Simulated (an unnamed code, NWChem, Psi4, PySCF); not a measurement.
# Timings for InH2F: PBE, full CI and more

InH2F (SMILES [F][InH2]) has 4 atoms, and is taken here as neutral and with spin multiplicity 1. A run at the full CI/STO-3G level (34 basis functions) needed 6.6 s in the unnamed code, on 1 thread of an Arm Neoverse V2.

Neighbour distances: In–F 1.95 Å, In–H 1.69 Å. Single points, computed with the unnamed code. Settings: STO-3G (34 functions). Each run used 1 thread of an Arm Neoverse V2.

| Method | Energy (hartree) | Correlation energy (hartree) | Wall time | Notes |
| --- | --- | --- | --- | --- |
| PBE | −5783.74319 | – | 1.4 s |  |
| revPBE | −5784.08118 | – | 1.4 s |  |
| r²SCAN | −5784.60292 | – | 3.6 s |  |
| HF | −5782.05901 | – | 0.40 s |  |
| HSE06 | −5784.09617 | – | 1.7 s |  |
| PBE0 | −5784.08029 | – | 1.5 s |  |
| ωB97M-V | −5784.55148 | – | 19 s |  |
| B2PLYP | −5783.85690 | – | 2.1 s | 19 frozen orbitals |
| MP2 | −5782.10976 | −0.05076 | 0.44 s | 19 frozen orbitals |
| RPA@PBE | −5782.17037 | −0.15905 | 2.0 s | 19 frozen orbitals |
| CCSD(T) | −5782.13223 | −0.07323 | 0.50 s | 19 frozen orbitals |
| CCSDT | −5782.13312 | −0.07412 | 0.70 s | 19 frozen orbitals |
| CCSDT(Q) | −5782.13384 | −0.07484 | 0.76 s | 19 frozen orbitals |
| CCSDTQ | −5782.13345 | −0.07444 | 12 s | 19 frozen orbitals |
| full CI | −5782.13342 | – | 6.6 s | 19 frozen orbitals |

With matching settings and hardware, B2PLYP took about 1.5 times as long as PBE, RPA@PBE about 1.5 times and full CI about 4.7 times. No ratio to PBE is drawn for some of the others, because of different settings or a very short run. CCSDTQ lies 1.22 millihartree below CCSD(T).

The geometry is the same as above. Single points, computed with PySCF 2.14.0. Settings: STO-3G (34 functions). Each one ran with 1 thread of an Intel Xeon Platinum 8488C (Sapphire Rapids).

| Method | Energy (hartree) | Correlation energy (hartree) | HOMO–LUMO gap (eV) | Dipole (D) | Notes |
| --- | --- | --- | --- | --- | --- |
| PBE | −5783.74320 | – | 3.32 | 0.01 |  |
| r²SCAN | −5784.60251 | – | 3.95 | 0.22 |  |
| PBE0 | −5784.08029 | – | 6.16 | 0.44 |  |
| B2PLYP | −5783.85690 | – | – | – | 19 frozen orbitals |
| MP2 | −5782.10976 | −0.05076 | – | – | 19 frozen orbitals |
| CISD | −5782.12622 | −0.06721 | – | – | 19 frozen orbitals |
| CCSD(T) | −5782.13223 | −0.07323 | – | – | 19 frozen orbitals |
| CCSDT | −5782.13312 | −0.07412 | – | – | 19 frozen orbitals |

CCSDT lies 0.89 millihartree below CCSD(T).

The geometry is the same as above. Single points, computed with Psi4 1.11. Settings: core potential.

| Method | Basis | Energy (hartree) | Correlation energy (hartree) | HOMO–LUMO gap (eV) | Dipole (D) | Hardware | Notes |
| --- | --- | --- | --- | --- | --- | --- | --- |
| r²SCAN | def2-SVP (50 functions) | −291.11551 | – | 5.26 | 2.54 | 1 thread, Intel Xeon 6975P-C (Granite Rapids) |  |
| HF | def2-SVPD (71 functions) | −289.73807 | – | 12.37 | 3.09 | 1 thread, AMD EPYC 9R45 (Zen 5) | also forces |
| ωB97M-V | def2-SVPD (71 functions) | −291.01903 | – | 10.60 | 2.92 | 1 thread, Intel Xeon Platinum 8259CL (Cascade Lake) |  |
| B2PLYP | def2-SVPD (71 functions) | −290.75970 | – | – | – | 1 thread, Intel Xeon Platinum 8259CL (Cascade Lake) | 5 frozen orbitals; density fitting for correlation |
| MP2 | def2-SVPD (71 functions) | −290.04210 | −0.30403 | – | – | 1 thread, AMD EPYC 9R45 (Zen 5) | 5 frozen orbitals |
| CCSD | def2-SVPD (71 functions) | −290.05861 | −0.32053 | – | – | 1 thread, AMD EPYC 9R45 (Zen 5) | 5 frozen orbitals |

No ratio to r²SCAN/def2-SVP is drawn for the higher levels, since the runs differ in hardware and settings. MP2/def2-SVPD gives 95 % of the correlation energy of CCSD/def2-SVPD. A busy host probably lengthened the run of CCSD/def2-SVPD.

The geometry is the same as above. Single points, computed with NWChem 7.3.0. Hardware for each run: 1 thread of an Intel Xeon Platinum 8488C (Sapphire Rapids).

| Method | Basis | Energy (hartree) | Correlation energy (hartree) | HOMO–LUMO gap (eV) | Dipole (D) | Notes |
| --- | --- | --- | --- | --- | --- | --- |
| PBE | def2-SVP (50 functions) | −290.98846 | – | 4.58 | 2.35 | core potential; also forces |
| r²SCAN | def2-SVP (50 functions) | −291.11533 | – | 5.26 | 2.54 | core potential; also forces |
| HF | def2-SVP (50 functions) | −289.72504 | – | – | – | core potential; also forces |
| PBE0 | def2-SVP (50 functions) | −290.98964 | – | 6.79 | 2.63 | core potential; also forces |
| MP2 | def2-SVP (50 functions) | −290.00693 | −0.28189 | – | – | 5 frozen orbitals; core potential; also forces |
| CCSD | STO-3G (34 functions) | −5782.12714 | −0.06814 | – | – | 19 frozen orbitals |

The full CI/STO-3G run was launched with `dft run molecule.yaml --threads 1 --pin off --max-ram 2610MiB --events-out events.jsonl --progress --plain --runs-dir runs`.

Times are wall-clock times, each measured once on a host shared with other jobs, which makes it rough. The times of the unnamed code are those of a development build of December 2026. Unless noted, its times include a search for a lower state from other starts. Results belong to these settings; their convergence is not shown here.
